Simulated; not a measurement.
# The cost of calculations on C3H2SZn

C3H2SZn has 7 atoms, and is taken here as neutral and with spin multiplicity 1. A run at the r²SCAN-D4/def2-SVP level (101 basis functions) took 4.2 s, on 2 threads of an Intel Xeon at 2.5 GHz (Skylake/Cascade Lake). Every run below took under ten seconds.

Neighbour distances include: Zn–S 2.78 Å, Zn–C 2.18 Å, C–S 1.63 Å, C–C 1.36 to 1.47 Å. Single points, run with an electronic-structure code. Each one ran with 2 threads of an Intel Xeon at 2.5 GHz (Skylake/Cascade Lake).

| Method | Basis | Energy (hartree) | HOMO–LUMO gap (eV) | Wall time | Notes |
| --- | --- | --- | --- | --- | --- |
| r²SCAN-D4 | def2-SVP (101 functions) | −2292.41110 | 2.20 | 4.2 s | no search from other starts |
| HF | STO-3G (44 functions) | −2263.60881 | – | 4.8 s |  |

No cost ratio is given, since the runs differ in settings.

The r²SCAN-D4/def2-SVP run was launched with `dft run input.yaml --threads 2 --pin off --max-ram 4350MiB --events-out events.jsonl --progress --plain --runs-dir runs`.

Times are wall-clock times, each measured once on a host shared with other jobs, which makes it rough. The program was a development build of December 2026, and later builds may differ in speed. Unless noted, its times include a search for a lower state from other starts. Results belong to these settings; their convergence is not shown here.
